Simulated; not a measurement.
# C3H4F2O: results and run times by method

C3H4F2O (SMILES COC(F)=CF) has 10 atoms, and is taken here as neutral and with spin multiplicity 1. A run at the CCSD(T)/def2-TZVPP level (242 basis functions) needed 3.4 min, on 4 threads of an Arm Neoverse V1. Every run below took under five minutes.

Neighbour distances: C–F 1.33 Å, C–O 1.33 to 1.43 Å, C–C 1.32 Å, C–H 1.08 to 1.09 Å. Single points, run with an electronic-structure code. Each one ran with 4 threads of an Arm Neoverse V1.

| Method | Basis | Energy (hartree) | Correlation energy (hartree) | HOMO–LUMO gap (eV) | Dipole (D) | Wall time | Notes |
| --- | --- | --- | --- | --- | --- | --- | --- |
| PBE-D4 | def2-TZVPP (242 functions) | −391.33763 | – | 5.40 | 2.49 | 2.0 s | also forces |
| r²SCAN-D4 | def2-TZVPP (242 functions) | −391.56050 | – | 5.90 | 2.61 | 4.2 s | also forces |
| PBE0-D4 | def2-TZVPP (242 functions) | −391.34208 | – | 7.76 | – | 2.4 s |  |
| ωB97M-V | def2-TZVPP (242 functions) | −391.62743 | – | 11.98 | 2.66 | 9.5 s | also forces |
| ωB97X-V | def2-TZVPP (242 functions) | −391.61994 | – | 12.36 | – | 6.5 s |  |
| B2PLYP | def2-TZVPP (242 functions) | −391.48780 | – | – | – | 4.6 s | 6 frozen orbitals |
| MP2 | def2-QZVPP (462 functions) | −391.10890 | −1.30978 | – | – | 20 s | 6 frozen orbitals |
| CCSD(T) | def2-TZVPP (242 functions) | −391.06307 | −1.28143 | – | – | 3.4 min | 6 frozen orbitals |

On like hardware and at like settings, r²SCAN-D4/def2-TZVPP took about 2.1 times as long as PBE-D4/def2-TZVPP, and ωB97M-V/def2-TZVPP about 4.6 times. No ratio to PBE-D4/def2-TZVPP is drawn for the other higher levels, since the runs differ in settings.

The CCSD(T)/def2-TZVPP run was launched with `dft run in.yaml --threads 4 --pin off --events-out ev --progress --plain --max-ram 10444MiB`.

Times are wall-clock times, each measured once on a shared host, where other jobs can slow it. The program was a development build of December 2026, and later builds may differ in speed. Unless noted, its times include a search for a lower state from other starts. Results belong to these settings; their convergence is not shown here.
